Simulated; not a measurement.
# CH2SiTe: results and run times by method

CH2SiTe has 5 atoms, and is taken here as neutral and with spin multiplicity 1. A run at the CCSD(T)/def2-TZVPP level (151 basis functions) took 23 s, on 2 threads of an Arm Neoverse V2. Every run below took under a minute.

Neighbour distances: C–Te 1.95 Å, Si–C 1.65 Å, Te–H 1.70 Å. Single points, computed with an electronic-structure code. Settings: def2-TZVPP (151 functions); core potential. Each one ran with 2 threads of an Arm Neoverse V2.
- PBE-D4: 1.3 s; energy −596.49303 hartree
- r²SCAN-D4: 2.9 s; energy −596.74208 hartree
- B3LYP-D4: 1.9 s; energy −596.80660 hartree
- PBE0-D4: 1.6 s; energy −596.52878 hartree, HOMO–LUMO gap 4.28 eV
- ωB97M-V: 6.0 s; energy −596.61728 hartree
- CCSD(T) (10 frozen orbitals): 23 s; energy −595.57426 hartree, correlation energy −0.76413 hartree

With matching settings and hardware, r²SCAN-D4 took about 2.2 times as long as PBE-D4, ωB97M-V about 4.6 times and CCSD(T) about 17 times.

The CCSD(T) run was launched with `dft run in.yaml --threads 2 --pin off --events-out ev --progress --plain --max-ram 4352MiB`.

Times are wall-clock times, each measured once on a host shared with other jobs, which makes it rough. The times of the program are those of a development build of December 2026. Unless noted, its times include a search for a lower state from other starts. The results hold for the settings shown, and need not be converged.
